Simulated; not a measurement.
# The cost of calculations on CH9N2Si

CH9N2Si (SMILES C[SiH](N)[NH3+]) has 13 atoms, and is taken here with a charge of +1 and with spin multiplicity 1. A run at the CCSD(T)/def2-SVP level (105 basis functions) took 5.4 s, on 2 threads of an Intel Xeon Platinum 8488C (Sapphire Rapids). Every run below took under ten seconds.

Neighbour distances include: Si–N 1.70 to 1.99 Å, Si–C 1.86 Å, Si–H 1.48 Å, N–H 1.02 to 1.04 Å. Single points, computed with an electronic-structure code. Each run used 2 threads of an Intel Xeon Platinum 8488C (Sapphire Rapids).

| Method | Basis | Energy (hartree) | Correlation energy (hartree) | HOMO–LUMO gap (eV) | Wall time | Notes |
| --- | --- | --- | --- | --- | --- | --- |
| PBE0 | def2-TZVPD (235 functions) | −442.12689 | – | 7.79 | 6.3 s | also forces |
| MP2 | def2-TZVPP (261 functions) | −441.61249 | −0.73406 | – | 4.2 s | 8 frozen orbitals |
| CCSD(T) | def2-SVP (105 functions) | −441.25639 | −0.66212 | – | 5.4 s | 8 frozen orbitals |

No ratio to PBE0/def2-TZVPD is drawn for MP2/def2-TZVPP or CCSD(T)/def2-SVP, since the runs differ in settings.

Another geometry was used too. Neighbour distances include: Si–N 1.70 to 1.96 Å, Si–C 1.88 Å, Si–H 1.45 Å, N–H 1.01 to 1.02 Å. Single point, computed with an electronic-structure code. Settings: def2-SVP (105 functions); no search from other starts. r²SCAN-D4 took 1.2 s on 2 threads of an Intel Xeon Platinum 8488C (Sapphire Rapids). Result: energy −442.02901 hartree, HOMO–LUMO gap 6.71 eV.

The CCSD(T)/def2-SVP run was launched with `dft run input.yaml --threads 2 --pin off --max-ram 4350MiB --events-out events.jsonl --progress --plain --runs-dir runs`.

Times are wall-clock times, each measured once on a shared host, where other jobs can slow it. The times of the program are those of a development build of December 2026. Unless noted, its times include a search for a lower state from other starts. The results hold for the settings shown, and need not be converged.
